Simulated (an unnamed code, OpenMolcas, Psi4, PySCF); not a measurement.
# SeO2: results and run times by method

SeO2 has 3 atoms, and is taken here with a charge of +1 and with spin multiplicity 2. A run at the CCSD(T)/def2-TZVPP level (110 basis functions) finished in 1.7 min in the unnamed code, on 1 thread of an Arm Neoverse V1.

Neighbour distances: Se–O 1.60 Å. Single points, computed with the unnamed code. Settings: unrestricted.

| Method | Basis | Energy (hartree) | Correlation energy (hartree) | Wall time | Hardware | Notes |
| --- | --- | --- | --- | --- | --- | --- |
| PBE | STO-3G (28 functions) | −2522.24852 | – | 5.1 s | 1 thread, Intel Xeon Platinum 8375C (Ice Lake) |  |
| SVWN5 | STO-3G (28 functions) | −2518.10569 | – | 1.6 s | 1 thread, Intel Xeon Platinum 8375C (Ice Lake) |  |
| r²SCAN | STO-3G (28 functions) | −2522.83979 | – | 17 s | 1 thread, Intel Xeon Platinum 8375C (Ice Lake) |  |
| HF | STO-3G (28 functions) | −2520.83292 | – | 1.8 s | 1 thread, Intel Xeon Platinum 8375C (Ice Lake) |  |
| B3LYP | STO-3G (28 functions) | −2522.75765 | – | 6.0 s | 1 thread, Intel Xeon Platinum 8375C (Ice Lake) |  |
| HSE06 | STO-3G (28 functions) | −2522.42234 | – | 6.3 s | 1 thread, Intel Xeon Platinum 8375C (Ice Lake) |  |
| ωB97M-V | STO-3G (28 functions) | −2522.87068 | – | 21 s | 1 thread, Intel Xeon Platinum 8375C (Ice Lake) |  |
| B2PLYP | STO-3G (28 functions) | −2522.27712 | – | 13 s | 1 thread, Intel Xeon Platinum 8375C (Ice Lake) | 11 frozen orbitals |
| MP2 | STO-3G (28 functions) | −2520.91107 | −0.07815 | 3.3 s | 1 thread, Intel Xeon Platinum 8375C (Ice Lake) | 11 frozen orbitals |
| RPA@PBE | STO-3G (28 functions) | −2521.06838 | −0.39047 | 7.5 s | 1 thread, Intel Xeon Platinum 8375C (Ice Lake) | 11 frozen orbitals |
| CCSD(T) | STO-3G (28 functions) | −2520.96267 | −0.12975 | 2.7 s | 1 thread, Intel Xeon Platinum 8375C (Ice Lake) | 11 frozen orbitals |
| CCSD(T) | def2-TZVPP (110 functions) | −2549.87206 | −0.69415 | 1.7 min | 1 thread, Arm Neoverse V1 | 11 frozen orbitals |
| CCSDT | STO-3G (28 functions) | −2520.96379 | −0.13088 | 9.6 s | 1 thread, Intel Xeon Platinum 8375C (Ice Lake) | 11 frozen orbitals |
| CCSDT(Q) | STO-3G (28 functions) | −2520.96482 | −0.13190 | 19 s | 1 thread, Intel Xeon Platinum 8375C (Ice Lake) | 11 frozen orbitals |
| full CI | STO-3G (28 functions) | −2520.99057 | – | 11 s | 1 thread, Intel Xeon Platinum 8375C (Ice Lake) | 11 frozen orbitals |

No ratio to PBE/STO-3G is drawn for the higher levels, because of different hardware or settings or searches for a lower state. ⟨S²⟩ of the unrestricted determinant reaches 1.36, against 0.75 for a pure spin state. CCSDT(Q)/STO-3G lies 2.15 millihartree below CCSD(T)/STO-3G. The T1 diagnostic reaches 0.046, so coupled cluster is less dependable here than usual.

The geometry is the same as above. Single points, run with Psi4 1.11. Settings: def2-TZVPP (110 functions); unrestricted. Each run used 1 thread of an Intel Xeon at 2.5 GHz (Skylake/Cascade Lake).

| Method | Energy (hartree) | Correlation energy (hartree) | Notes |
| --- | --- | --- | --- |
| PBE | −2551.09087 | – |  |
| r²SCAN | −2551.50072 | – |  |
| HF | −2549.11894 | – | also forces |
| ωB97M-V | −2551.39229 | – |  |
| DSD-PBEP86 | −2550.52556 | – | 11 frozen orbitals; density fitting for correlation |
| MP2 | −2549.85417 | −0.73523 | 11 frozen orbitals |
| MP3 | −2549.81960 | −0.70066 | 11 frozen orbitals |

⟨S²⟩ of the unrestricted determinant reaches 0.91, against 0.75 for a pure spin state.

The geometry is the same as above. Single points, computed with PySCF 2.14.0. Settings: STO-3G (28 functions); unrestricted.

| Method | Energy (hartree) | Correlation energy (hartree) | Notes |
| --- | --- | --- | --- |
| PBE | −2522.24852 | – |  |
| r²SCAN | −2522.83982 | – |  |
| HF | −2520.72758 | – |  |
| B3LYP | −2522.75631 | – |  |
| B2PLYP | −2522.30962 | – | 11 frozen orbitals |
| MP2 | −2520.96370 | −0.23612 | 11 frozen orbitals |
| CISD | −2520.93820 | −0.21062 | 11 frozen orbitals |
| CCSD(T) | −2520.98518 | −0.25760 | 11 frozen orbitals |
| CCSDT | −2520.98659 | −0.25902 | 11 frozen orbitals |

CCSDT lies 1.41 millihartree below CCSD(T).

The geometry is the same as above. Single points, computed with OpenMolcas 26.06. Settings: def2-TZVPP (110 functions); unrestricted. Hardware for each run: 1 thread of an Arm Neoverse V1.

| Method | Energy (hartree) |
| --- | --- |
| PBE | −2551.09087 |
| M06-L | −2551.49847 |
| HF | −2549.11894 |
| B3LYP | −2551.60282 |

⟨S²⟩ of the unrestricted determinant reaches 0.91, against 0.75 for a pure spin state.

The CCSD(T)/def2-TZVPP run was launched with `dft run molecule.yaml --threads 1 --pin off --max-ram 3480MiB --events-out events.jsonl --progress --plain --runs-dir runs`.

Times are wall-clock times, each measured once on a shared host, where other jobs can slow it. The unnamed code was a development build of December 2026, and later builds may differ in speed. Unless noted, its times include a search for a lower state from other starts. The results hold for the settings shown, and need not be converged.
